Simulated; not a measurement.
# CH3LiNTe: results and run times by method

CH3LiNTe has 7 atoms, and is taken here with a charge of +1 and with spin multiplicity 1. A run at the CCSD(T)/def2-TZVPP level (173 basis functions) took 59 s, on 2 threads of an Arm Neoverse V2. Every run below took under five minutes.

Neighbour distances include: N–Te 2.24 Å, C–Te 1.86 Å, Li–N 1.92 Å, N–H 1.02 Å. Single points, computed with an electronic-structure code. Settings: def2-TZVPP (173 functions); core potential. Hardware for each run: 2 threads of an Arm Neoverse V2.
- PBE-D4: 1.6 s; energy −369.81432 hartree
- r²SCAN-D4: 3.3 s; energy −369.99844 hartree
- B3LYP-D4: 2.2 s; energy −370.05673 hartree
- PBE0-D4: 2.3 s; energy −369.82833 hartree, HOMO–LUMO gap 4.31 eV
- ωB97M-V: 8.0 s; energy −369.86755 hartree
- CCSD(T) (6 frozen orbitals): 59 s; energy −369.16772 hartree, correlation energy −0.90719 hartree

With matching settings and hardware, r²SCAN-D4 took about 2.0 times as long as PBE-D4, ωB97M-V about 4.9 times and CCSD(T) about 36 times.

The CCSD(T) run was launched with `dft run in.yaml --threads 2 --pin off --events-out ev --progress --plain --max-ram 4352MiB`.

Each time is the wall time of a single run on a shared host, where other jobs can slow it. The program was a development build of December 2026, and later builds may differ in speed. Unless noted, its times include a search for a lower state from other starts. The results hold for the settings shown, and need not be converged.
